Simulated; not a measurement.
# How long does HSE06 take for Ga35N36H2?

The system is a supercell of composition Ga35N36H2 with a charge of +1 per cell. A run at the HSE06 level (73 atoms, 1×1×1 shifted k mesh) took 57 s, on one NVIDIA H100 GPU and 4 threads of an AMD EPYC 7R13 (Zen 3), building on an earlier run. Every run below took under a minute.

Cell: 73 atoms, edges of 9.656, 9.656 and 10.487 Å, angles of 90°, 90° and 120°, 11.60 Å³ per atom. Single points with forces, run with an electronic-structure code. Settings: spin-polarised; total moment held. Hardware for each run: one NVIDIA H100 GPU and 4 threads of an AMD EPYC 7R13 (Zen 3).

| Method | Basis | k mesh | Gap (eV) | Largest force (eV/Å) | Net moment (μB) | Wall time | Notes |
| --- | --- | --- | --- | --- | --- | --- | --- |
| PBE | PAW (an earlier set), 420 eV | 2×2×2 shifted | 0.11 | 0.121 | 2.00 | 18 s | started from an earlier run; also populations, field gradients and analysis of states |
| r²SCAN | PAW (an earlier set), 500 eV | 2×2×2 shifted | 0.52 | 0.356 | 2.00 | 6.9 s |  |
| HSE06 | PAW (an earlier set), 420 eV | 1×1×1 shifted | 1.59 | 0.621 | 2.00 | 57 s | started from an earlier run; also populations, field gradients and analysis of states |

No ratio to PBE is drawn for r²SCAN or HSE06, since the runs differ in settings.

Times are wall-clock times, each measured once on a host shared with other jobs, which makes it rough. Other jobs may have used the GPU too. The program was a development build of December 2026, and later builds may differ in speed. With spin, its times can include a search for a lower state. Gaps lie between the cell's highest filled and lowest empty level on the k mesh. The 1×1×1 mesh is coarse, and a denser one would cost more. The results hold for the settings shown, and need not be converged.
